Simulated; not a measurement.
# How long does r²SCAN take for C3H6BFO?

C3H6BFO (SMILES BC1(F)COC1) has 12 atoms, and is taken here as neutral and with spin multiplicity 1. A run at the r²SCAN-D4/def2-SVP level (114 basis functions) finished in 1.5 s, on 2 threads of an Intel Xeon Platinum 8375C (Ice Lake). Every run below took under ten seconds.

Neighbour distances include: C–F 1.39 Å, C–O 1.42 to 1.43 Å, C–C 1.54 to 1.55 Å, B–C 1.57 Å. Single points, run with an electronic-structure code. Each one ran with 2 threads of an Intel Xeon Platinum 8375C (Ice Lake).
- r²SCAN-D4 (def2-SVP, 114 functions; no search from other starts): 1.5 s; energy −317.34724 hartree, HOMO–LUMO gap 3.58 eV
- HF (STO-3G, 36 functions): 0.20 s; energy −311.92155 hartree

No ratio is drawn from the two times, since the runs differ in settings.

The r²SCAN-D4/def2-SVP run was launched with `dft run input.yaml --threads 2 --pin off --max-ram 5220MiB --events-out events.jsonl --progress --plain --runs-dir runs`.

Times are wall-clock times, each measured once on a host shared with other jobs, which makes it rough. The program was a development build of December 2026, and later builds may differ in speed. Unless noted, its times include a search for a lower state from other starts. Results belong to these settings; their convergence is not shown here.
